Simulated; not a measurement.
# Co34Ag: results and run times by method

The system is a supercell of composition Co34Ag. A run at the r²SCAN level (35 atoms, 2×2×2 k mesh) took 4.3 min, on one NVIDIA H100 GPU and 2 threads of an AMD EPYC 7R13 (Zen 3). Every run below took under five minutes.

Cell: 35 atoms, edges of 7.477, 7.477 and 8.065 Å, angles of 90°, 90° and 120°, 11.16 Å³ per atom. Single points with forces, computed with an electronic-structure code. Settings: a 2×2×2 k mesh; spin-polarised. Hardware for each run: one NVIDIA H100 GPU and 2 threads of an AMD EPYC 7R13 (Zen 3).
- LDA (plane waves to 420 eV with PAW (an earlier set)): 27 s; no gap, largest force 0.228 eV/Å, net moment 52.80 μB
- PBEsol (plane waves to 420 eV with PAW (an earlier set)): 27 s; no gap, largest force 0.108 eV/Å, net moment 55.09 μB
- r²SCAN (plane waves to 500 eV with PAW (an earlier set)): 4.3 min; no gap, largest force 0.285 eV/Å, net moment 58.08 μB

No ratio to LDA is drawn for r²SCAN, since the runs differ in settings.

Times are wall-clock times, each measured once on a host shared with other jobs, which makes it rough. Other jobs may have used the GPU too. The program was a development build of December 2026, and later builds may differ in speed. With spin, its times can include a search for a lower state. The 2×2×2 mesh is coarse, and a denser one would cost more. Some runs may not have reached the lowest state. The results hold for the settings shown, and need not be converged.
